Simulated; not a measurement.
AlSnSi2H4: results and run times by method

AlSnSi2H4 has 8 atoms, and is taken here with a charge of +1 and with spin multiplicity 1. A run at the r²SCAN-D4/def2-SVP level (100 basis functions) took 2.5 s, on 2 threads of an Arm Neoverse V2. Every run below took under ten seconds.

Neighbour distances: Sn–Si 2.61 Å, Al–Si 2.43 to 2.44 Å, Si–H 1.48 to 1.49 Å. No bond of normal length joins AlSnSi2H3 and H, which come within 2.21 Å. Single points, computed with an electronic-structure code. Each one ran with 2 threads of an Arm Neoverse V2.

Method     Basis                     Energy (hartree)  HOMO–LUMO gap (eV)  Wall time  Notes
r²SCAN-D4  def2-SVP (100 functions)  −1037.53745       1.41                2.5 s      no search from other starts; core potential
HF         STO-3G (58 functions)     −6775.56604       –                   0.74 s

No cost ratio is given, since the runs differ in settings.

The r²SCAN-D4/def2-SVP run was launched with:
    dft run input.yaml --threads 2 --pin off --max-ram 4350MiB --events-out events.jsonl --progress --plain --runs-dir runs

Each time is the wall time of a single run on a host shared with other jobs, which makes it rough. The times of the program are those of a development build of December 2026. Unless noted, its times include a search for a lower state from other starts. The results hold for the settings shown, and need not be converged.
